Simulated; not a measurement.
# The cost of calculations on Ga8Sb3As5

The system is a periodic cell of composition Ga8Sb3As5. A run at the HSE06 level (64 atoms, 1×1×1 shifted k mesh) finished in 44 s, on one NVIDIA GB200 GPU and 8 threads of an Arm Neoverse V2.

Cell: 64 atoms, space group P1, edges of 11.657 Å, angles of 90°, 24.75 Å³ per atom. Single point with forces, populations and analysis of states, run with an electronic-structure code. Settings: plane waves to 420 eV with PAW; a 1×1×1 shifted k mesh; no spin polarisation; symmetry off. HSE06 took 44 s on one NVIDIA GB200 GPU and 8 threads of an Arm Neoverse V2. Result: largest force 0.028 eV/Å.

At one k point in this cell, the results of HSE06 may be off.

Starting cell: 64 atoms, space group P1, edges of 11.665 Å, angles of 90°, 24.80 Å³ per atom. Relaxation of the atoms and part of the cell, run with an electronic-structure code. Further output: populations. Settings: plane waves to 420 eV with PAW; a 1×1×1 shifted k mesh; no spin polarisation; symmetry off. PBEsol took 5.5 s on one NVIDIA GB200 GPU and 8 threads of an Arm Neoverse V2. Result: relaxed volume 24.75 Å³/atom, gap 0.86 eV.

The HSE06 run was launched with `dft run in.yaml --threads 8 --pin off --max-ram 118750MiB --runs-dir r --events-out ev --progress --plain --backend cuda --devices 0, --max-vram 170GiB`.

Times are wall-clock times, each measured once on a shared host, where other jobs can slow it. Other jobs may have used the GPU too. The program was a development build of December 2026, and later builds may differ in speed. Gaps are read on the k mesh, which can miss the band edges. Results belong to these settings; their convergence is not shown here.
